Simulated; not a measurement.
# The cost of calculations on Si2H4OF

Si2H4OF (SMILES F[SiH+]O[SiH3]) has 8 atoms, and is taken here with a charge of +1 and with spin multiplicity 1. A run at the CCSD(T)/def2-TZVP level (160 basis functions) took 26 s, on 2 threads of an Intel Xeon Platinum 8259CL (Cascade Lake). Every run below took under a minute.

Neighbour distances: Si–F 1.57 Å, Si–O 1.55 to 1.77 Å, Si–H 1.46 to 1.48 Å. Single points, computed with an electronic-structure code. Hardware for each run: 2 threads of an Intel Xeon Platinum 8259CL (Cascade Lake).

| Method | Basis | Energy (hartree) | Correlation energy (hartree) | HOMO–LUMO gap (eV) | Wall time | Notes |
| --- | --- | --- | --- | --- | --- | --- |
| PBE0 | def2-TZVPD (202 functions) | −755.95457 | – | 6.63 | 7.2 s | also forces |
| CCSD(T) | def2-TZVP (160 functions) | −755.20414 | −0.74099 | – | 26 s | 12 frozen orbitals |

No cost ratio is given, since the runs differ in settings.

Another geometry was used too. Neighbour distances: Si–F 1.57 Å, Si–O 1.53 to 1.80 Å, Si–H 1.43 to 1.46 Å. Single point, run with an electronic-structure code. Settings: def2-SVP (84 functions); no search from other starts. r²SCAN-D4 took 1.3 s on 2 threads of an Intel Xeon Platinum 8259CL (Cascade Lake). Result: energy −755.80685 hartree, HOMO–LUMO gap 5.43 eV.

The CCSD(T)/def2-TZVP run was launched with `dft run input.yaml --threads 2 --pin off --max-ram 4350MiB --events-out events.jsonl --progress --plain --runs-dir runs`.

Each time is the wall time of a single run on a shared host, where other jobs can slow it. The times of the program are those of a development build of December 2026. Unless noted, its times include a search for a lower state from other starts. Results belong to these settings; their convergence is not shown here.
